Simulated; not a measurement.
The cost of calculations on Al6H12O15

Al6H12O15 has 33 atoms, and is taken here with a charge of −1 and with spin multiplicity 2. A run at the B3LYP-D4/def2-TZVP level (759 basis functions) took 13 s, on one NVIDIA H100 GPU and 2 threads of an AMD EPYC 7R13 (Zen 3), building on an earlier run. Every run below took under a minute.

Neighbour distances: Al–Al 2.69 to 2.85 Å, Al–O 1.71 to 1.99 Å, O–H 0.97 to 1.02 Å. Single points, computed with an electronic-structure code. Settings: def2-TZVP (759 functions); unrestricted; no search from other starts; density fitting. Each run used one NVIDIA H100 GPU and 2 threads of an AMD EPYC 7R13 (Zen 3).

Method    Energy (hartree)  Wall time  Notes
PBE-D4    −2590.11129       14 s       started from an earlier run
B3LYP-D4  −2592.28603       13 s       started from an earlier run
PBE0-D4   −2590.22042       19 s

No ratio to PBE-D4 is drawn for B3LYP-D4 or PBE0-D4, because of different settings or a start from an earlier run. The highest filled level lies above zero in at least one run, where the extra charge is then held only by the finite basis.

The B3LYP-D4 run was launched with:
    dft run in.yaml --threads 2 --pin off --events-out ev --progress --plain --max-ram 32768MiB --backend cuda --devices 0, --max-vram 18GiB

Times are wall-clock times, each measured once on a host shared with other jobs, which makes it rough. Other jobs may have used the GPU too. The program was a development build of December 2026, and later builds may differ in speed. Results belong to these settings; their convergence is not shown here.
